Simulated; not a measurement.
P3: results and run times by method

P3 has 3 atoms, and is taken here with a charge of +1 and with spin multiplicity 1. A run at the CCSD(T)/def2-TZVPP level (126 basis functions) finished in 7.0 s, on 4 threads of an Arm Neoverse V1, building on an earlier run.

Neighbour distances: P–P 1.96 Å. Single points, computed with an electronic-structure code. Settings: no search from other starts; started from an earlier run. Hardware for each run: 4 threads of an Arm Neoverse V1.

Method     Basis                       Energy (hartree)  Correlation energy (hartree)  HOMO–LUMO gap (eV)  Wall time  Notes
PBE-D4     def2-TZVP (111 functions)   −1023.23238       –                             –                   6.0 s      also forces
revPBE-D4  def2-TZVP (111 functions)   −1023.51603       –                             –                   2.5 s
r²SCAN-D4  def2-TZVP (111 functions)   −1023.60491       –                             –                   4.4 s
LC-ωPBE    def2-TZVP (111 functions)   −1023.31730       –                             5.69                3.8 s
PBE0-D4    def2-TZVP (111 functions)   −1023.29478       –                             1.22                1.2 s
CCSD(T)    def2-TZVPP (126 functions)  −1022.31058       −0.46129                      –                   7.0 s      15 frozen orbitals

No ratio to PBE-D4/def2-TZVP is drawn for the higher levels, since the runs differ in settings.

The CCSD(T)/def2-TZVPP run was launched with:
    dft run in.yaml --threads 4 --pin off --events-out ev --progress --plain --max-ram 3916MiB

Each time is the wall time of a single run on a shared host, where other jobs can slow it. The times of the program are those of a development build of December 2026. Results belong to these settings; their convergence is not shown here.
